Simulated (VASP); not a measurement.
# Timings for Ca6HfO8: PBE and r²SCAN

The system is a crystal of composition Ca6HfO8. A run at the r²SCAN level (15 atoms, 4×4×4 k mesh) finished in 53 min in VASP, with 1 MPI rank on an AMD EPYC 7571.

Cell: 15 atoms, space group Fm-3m, edges of 6.748 Å, angles of 60°, 14.48 Å³ per atom. Single points with forces, stress and field gradients, computed with VASP 6.6.1. Settings: plane waves to 520 eV with PAW (Ca_sv, Hf_pv, O); a 4×4×4 k mesh; no spin polarisation.
- PBE: 3.0 min with 1 MPI rank on an AMD EPYC 9R14 (Zen 4); gap 4.17 eV, pressure 2.5 GPa, largest force 0.240 eV/Å
- r²SCAN: 53 min with 1 MPI rank on an AMD EPYC 7571; gap 4.73 eV, pressure 0.2 GPa, largest force 0.001 eV/Å

No cost ratio is given, since the runs differ in hardware and settings. From PBE to r²SCAN the gap goes from 4.17 to 4.73 eV. The time of r²SCAN includes a first step with PBE, which took 9.1 min.

Each step of the r²SCAN run was launched with `mpirun -np 1 vasp_std > vasp.out`.

Each time is the wall time of a single run on a shared host, where other jobs can slow it. Gaps are read on the k mesh, which can miss the band edges. Results belong to these settings; their convergence is not shown here.
